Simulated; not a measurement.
# The cost of calculations on W24CuS48

The system is a supercell of composition W24CuS48 with a charge of −1 per cell. A run at the HSE06 level (73 atoms, 1×1×1 shifted k mesh) finished in 25 s, on one NVIDIA H100 GPU and 4 threads of an AMD EPYC 7R13 (Zen 3), building on an earlier run.

Cell: 73 atoms, edges of 10.833, 10.833 and 12.165 Å, angles of 90°, 90° and 120°, 16.93 Å³ per atom. Single points with forces, computed with an electronic-structure code. Settings: no spin polarisation. Each run used one NVIDIA H100 GPU and 4 threads of an AMD EPYC 7R13 (Zen 3).

| Method | Basis | k mesh | Gap (eV) | Largest force (eV/Å) | Wall time | Notes |
| --- | --- | --- | --- | --- | --- | --- |
| PBE | PAW (an earlier set), 420 eV | 2×2×2 shifted | 0.04 | 0.201 | 9.3 s | started from an earlier run; also populations and analysis of states |
| r²SCAN | PAW (an earlier set), 500 eV | 2×2×2 shifted | 0.03 | 0.271 | 6.9 s |  |
| HSE06 | PAW (an earlier set), 420 eV | 1×1×1 shifted | – | 0.529 | 25 s | started from an earlier run; also populations and analysis of states |

No ratio to PBE is drawn for r²SCAN or HSE06, since the runs differ in settings. At one k point in this cell, the results of HSE06 may be off.

Each time is the wall time of a single run on a shared host, where other jobs can slow it. Other jobs may have used the GPU too. The program was a development build of December 2026, and later builds may differ in speed. Gaps lie between the cell's highest filled and lowest empty level on the k mesh. The results hold for the settings shown, and need not be converged.
